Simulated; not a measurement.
# How long does HSE06 take for CdHOF?

The system is a crystal of composition CdHOF. A run at the HSE06 level (8 atoms, 4×4×4 k mesh) needed 85 s, on 4 threads of an Arm Neoverse V1. Every run below took under five minutes.

Cell: 8 atoms, space group Pmn2_1, edges of 3.452, 4.839 and 5.510 Å, angles of 90°, 11.50 Å³ per atom. Single points with forces, stress and bands on a path, run with an electronic-structure code. Settings: no spin polarisation. Hardware for each run: 4 threads of an Arm Neoverse V1.

| Method | Basis | k mesh | Gap (eV) | Pressure (GPa) | Largest force (eV/Å) | Wall time | Notes |
| --- | --- | --- | --- | --- | --- | --- | --- |
| PBE | PAW, 420 eV | 8×6×6 | 2.01 | 4.4 | 0.441 | 16 s |  |
| r²SCAN | PAW, 500 eV | 8×6×6 | 2.55 | 0.0 | 0.004 | 24 s |  |
| HSE06 | PAW, 420 eV | 4×4×4 | 3.75 | 0.9 | 0.178 | 85 s | also fields on a grid |
| PBE0 | PAW, 420 eV | 4×4×4 | 4.48 | 0.7 | 0.175 | 90 s |  |

No ratio to PBE is drawn for r²SCAN, HSE06 or PBE0, since the runs differ in settings.

Starting cell: 8 atoms, space group Pmn2_1, edges of 3.512, 4.884 and 5.608 Å, angles of 90°, 12.02 Å³ per atom. Relaxation of cell and atoms, computed with an electronic-structure code. Settings: plane waves to 500 eV with PAW; a 6×6×4 k mesh; no spin polarisation. r²SCAN took 86 s on 4 threads of an Arm Neoverse V1. Result: relaxed volume 11.50 Å³/atom, gap 2.55 eV.

The HSE06 run was launched with `dft run input.yaml --threads 4 --pin off --max-ram 5529MiB --backend cpu --events-out ev --progress --plain --runs-dir out`.

Each time is the wall time of a single run on a host shared with other jobs, which makes it rough. The program was a development build of December 2026, and later builds may differ in speed. Gaps are read on the k mesh, which can miss the band edges. Results belong to these settings; their convergence is not shown here.
